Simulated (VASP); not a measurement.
# KTiCl3: results and run times by method

The system is a crystal of composition KTiCl3. A run at the r²SCAN level (5 atoms, 7×7×7 k mesh) finished in 3.4 min in VASP, with 1 MPI rank on an Intel Xeon Platinum 8259CL (Cascade Lake). Every run below took under five minutes.

Cell: 5 atoms, space group Pm-3m, edges of 4.770 Å, angles of 90°, 21.70 Å³ per atom. Single point, run with VASP 6.6.1. Settings: plane waves to 520 eV with PAW (Cl, K_sv, Ti_sv); a 4×4×4 k mesh; no spin polarisation. LDA took 13 s with 1 MPI rank on an Intel Xeon Platinum 8559C (Emerald Rapids). Result: no gap, pressure 0.1 GPa.

Another cell: 5 atoms, space group Pm-3m, edges of 4.781 Å, angles of 90°, 21.86 Å³ per atom. Single point with fields on a grid, run with VASP 6.6.1. Settings: plane waves to 550 eV with PAW (Cl, K_sv, Ti_sv); a 7×7×7 k mesh; no spin polarisation. r²SCAN took 3.4 min with 1 MPI rank on an Intel Xeon Platinum 8259CL (Cascade Lake). Result: no gap, pressure 4.3 GPa.

The time of r²SCAN includes a first step with PBE, which took 52 s.

Each step of the r²SCAN run was launched with `mpirun -np 1 vasp_std > vasp.out`.

Times are wall-clock times, each measured once on a host shared with other jobs, which makes it rough. The results hold for the settings shown, and need not be converged.
